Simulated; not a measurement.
# What BLYP and ωB97X-V cost for C7H19GaN2O

C7H19GaN2O has 30 atoms, and is taken here with a charge of −1 and with spin multiplicity 2. A run at the ωB97X-V/def2-SVPD level (393 basis functions) finished in 10 s, on one NVIDIA H100 GPU and 11 threads of an AMD EPYC 7R13 (Zen 3). Every run below took under a minute.

Neighbour distances include: Ga–O 1.92 Å, Ga–N 1.75 to 1.86 Å, C–O 1.38 Å, C–N 1.37 to 1.63 Å. The geometry need not be a minimum. Single point, computed with an electronic-structure code. Settings: def2-SVPD (393 functions); restricted open-shell. ωB97X-V took 10 s on one NVIDIA H100 GPU and 11 threads of an AMD EPYC 7R13 (Zen 3). Result: energy −2386.60619 hartree.

Another geometry was used too. Neighbour distances include: Ga–O 1.79 Å, Ga–N 1.82 Å, C–O 1.41 Å, C–N 1.44 Å. Single point with forces, run with an electronic-structure code. Settings: def2-mTZVP (288 functions); unrestricted. BLYP took 5.5 s on one NVIDIA H100 GPU and 11 threads of an AMD EPYC 7R13 (Zen 3). Result: energy −2387.71212 hartree.

The ωB97X-V/def2-SVPD run was launched with `dft run in.yaml --threads 11 --pin off --events-out ev --progress --plain --max-ram 120832MiB --backend cuda --devices 0, --max-vram 75GiB`.

Each time is the wall time of a single run on a host shared with other jobs, which makes it rough. The times of the program are those of a development build of December 2026. Unless noted, its times include a search for a lower state from other starts. The results hold for the settings shown, and need not be converged.
